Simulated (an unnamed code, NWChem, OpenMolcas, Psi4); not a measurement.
# The cost of calculations on InNH4

InNH4 (SMILES [NH2][InH2]) has 6 atoms, and is taken here as neutral and with spin multiplicity 1. A run at the CCSD(T)/def2-SVP level (60 basis functions) finished in 9.3 s in the unnamed code, on 1 thread of an Arm Neoverse N1.

Neighbour distances: In–N 2.01 Å, In–H 1.71 Å, N–H 1.01 Å. Single points, computed with the unnamed code. Settings: def2-SVP (60 functions); core potential. Each one ran with 1 thread of an Arm Neoverse N1.

| Method | Energy (hartree) | Correlation energy (hartree) | HOMO–LUMO gap (eV) | Wall time | Notes |
| --- | --- | --- | --- | --- | --- |
| BLYP | −247.14223 | – | 3.79 | 6.0 s |  |
| PBE | −247.14150 | – | 3.87 | 6.0 s |  |
| r²SCAN | −247.25215 | – | 4.36 | 11 s |  |
| HF | −245.91295 | – | 11.60 | 2.2 s |  |
| CAM-B3LYP | −247.16707 | – | 8.07 | 6.9 s |  |
| PBE0 | −247.14813 | – | 5.84 | 5.7 s |  |
| ωB97M-V | −247.12772 | – | 9.78 | 57 s |  |
| B2PLYP | −246.87679 | – | – | 8.4 s | 5 frozen orbitals |
| MP2 | −246.18694 | −0.27399 | – | 2.5 s | 5 frozen orbitals |
| RPA@PBE | −246.35911 | −0.47785 | – | 11 s | 5 frozen orbitals |
| CCSD(T) | −246.22225 | −0.30930 | – | 9.3 s | 5 frozen orbitals |

With matching settings and hardware, ωB97M-V took about 9.4 times as long as PBE, B2PLYP about 1.4 times and MP2 about 0.41 times. A ratio under one can come from fewer iterations or a quieter host. No ratio to PBE is drawn for RPA@PBE or CCSD(T), because of different settings or searches for a lower state. MP2 gives 89 % of the correlation energy of CCSD(T).

The geometry is the same as above. Single points, computed with Psi4 1.11. Settings: def2-SVP (60 functions); core potential.

| Method | Energy (hartree) | Correlation energy (hartree) | HOMO–LUMO gap (eV) | Dipole (D) | Hardware | Notes |
| --- | --- | --- | --- | --- | --- | --- |
| PBE | −247.14150 | – | 3.87 | 1.02 | 1 thread, Intel Xeon Platinum 8223CL (Skylake/Cascade Lake) | also forces |
| r²SCAN | −247.25232 | – | 4.36 | 0.85 | 1 thread, Intel Xeon at 2.5 GHz (Skylake/Cascade Lake) | also forces |
| HF | −245.91295 | – | 11.60 | 0.27 | 1 thread, Intel Xeon Platinum 8223CL (Skylake/Cascade Lake) |  |
| HSE06 | −247.15140 | – | 5.05 | 0.76 | 1 thread, Intel Xeon Platinum 8375C (Ice Lake) | also forces |
| DSD-PBEP86 | −246.63648 | – | – | – | 1 thread, Intel Xeon Platinum 8375C (Ice Lake) | 5 frozen orbitals; density fitting for correlation |
| MP2 | −246.18694 | −0.27399 | – | – | 1 thread, Intel Xeon Platinum 8223CL (Skylake/Cascade Lake) | 5 frozen orbitals |
| MP3 | −246.20505 | −0.29210 | – | – | 1 thread, Intel Xeon Platinum 8375C (Ice Lake) | 5 frozen orbitals |
| CCSD(T) | −246.22225 | −0.30930 | – | – | 1 thread, Intel Xeon Platinum 8223CL (Skylake/Cascade Lake) | 5 frozen orbitals |

No ratio to PBE is drawn for the higher levels, since the runs differ in hardware or settings. MP2 gives 89 % of the correlation energy of CCSD(T).

The geometry is the same as above. Single points, run with OpenMolcas 26.06. Settings: def2-SVP (60 functions); core potential. Hardware for each run: 1 thread of an Intel Xeon 6975P-C (Granite Rapids).

| Method | Energy (hartree) | Correlation energy (hartree) | HOMO–LUMO gap (eV) | Dipole (D) | Notes |
| --- | --- | --- | --- | --- | --- |
| PBE | −247.14150 | – | 3.87 | 1.02 | also forces |
| r²SCAN | −247.25205 | – | 4.36 | 0.85 | also forces |
| HF | −245.91295 | – | 11.60 | 0.27 | also forces |
| B3LYP | −247.28712 | – | 5.35 | 0.82 | also forces |
| B2PLYP | −246.87679 | – | – | – | 5 frozen orbitals |
| MP2 | −246.18694 | −0.27399 | – | – | 5 frozen orbitals |
| CCSD(T) | −246.22225 | −0.30930 | – | – | 5 frozen orbitals |

MP2 gives 89 % of the correlation energy of CCSD(T).

The geometry is the same as above. Single points, computed with NWChem 7.3.0. Settings: core potential.

| Method | Basis | Energy (hartree) | Correlation energy (hartree) | HOMO–LUMO gap (eV) | Dipole (D) | Hardware | Notes |
| --- | --- | --- | --- | --- | --- | --- | --- |
| PBE | def2-SVP (60 functions) | −247.14150 | – | 3.87 | 1.02 | 1 thread, Intel Xeon at 2.3 GHz | also forces |
| rSCAN | LANL2DZ | −59.00315 | – | – | – | 1 thread, AMD EPYC 9R45 (Zen 5) | also forces |
| HF | def2-SVP (60 functions) | −245.91295 | – | 11.60 | 0.27 | 1 thread, Intel Xeon at 2.3 GHz | also forces |
| B3LYP | def2-SVP (60 functions) | −247.28712 | – | 5.35 | 0.82 | 1 thread, Intel Xeon at 2.3 GHz | also forces |
| MP2 | def2-SVP (60 functions) | −246.18694 | −0.27399 | – | – | 1 thread, Intel Xeon at 2.3 GHz | 5 frozen orbitals; also forces |
| CCSD(T) | def2-SVP (60 functions) | −246.22225 | −0.30930 | – | – | 1 thread, Intel Xeon at 2.3 GHz | 5 frozen orbitals |

MP2/def2-SVP gives 89 % of the correlation energy of CCSD(T)/def2-SVP.

The CCSD(T)/def2-SVP (unnamed code) run was launched with `dft run job.yaml --threads 1 --pin off --max-ram 3480MiB --events-out events.jsonl --progress --plain --runs-dir runs`.

Times are wall-clock times, each measured once on a shared host, where other jobs can slow it. The times of the unnamed code are those of a development build of December 2026. Unless noted, its times include a search for a lower state from other starts. The results hold for the settings shown, and need not be converged.
